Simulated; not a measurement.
# How long does PBE0 take for GaAlH4Cl?

GaAlH4Cl (SMILES [Cl][AlH2-][GaH2]) has 7 atoms, and is taken here with a charge of −1 and with spin multiplicity 3, which need not be its ground state. A run at the PBE0/def2-TZVPD level (179 basis functions) needed 6.6 s, on 2 threads of an Arm Neoverse V2. Every run below took under ten seconds.

Neighbour distances: Ga–Al 2.56 Å, Al–Cl 2.28 Å, Ga–H 1.63 Å, Al–H 1.62 Å. Single point, run with an electronic-structure code. Settings: def2-TZVPD (179 functions); unrestricted. PBE0 took 6.6 s on 2 threads of an Arm Neoverse V2. Result: energy −2629.41357 hartree.

Another geometry was used too. Neighbour distances: Ga–Al 2.54 Å, Al–Cl 2.27 Å, Ga–H 1.61 to 1.62 Å, Al–H 1.62 Å. Single point, run with an electronic-structure code. Settings: def2-SVPD (121 functions); unrestricted; no search from other starts. r²SCAN-D4 took 3.6 s on 2 threads of an Arm Neoverse V2. Result: energy −2629.39863 hartree.

The PBE0/def2-TZVPD run was launched with `dft run input.yaml --threads 2 --pin off --max-ram 4350MiB --events-out events.jsonl --progress --plain --runs-dir runs`.

Each time is the wall time of a single run on a shared host, where other jobs can slow it. The program was a development build of December 2026, and later builds may differ in speed. Unless noted, its times include a search for a lower state from other starts. The results hold for the settings shown, and need not be converged.
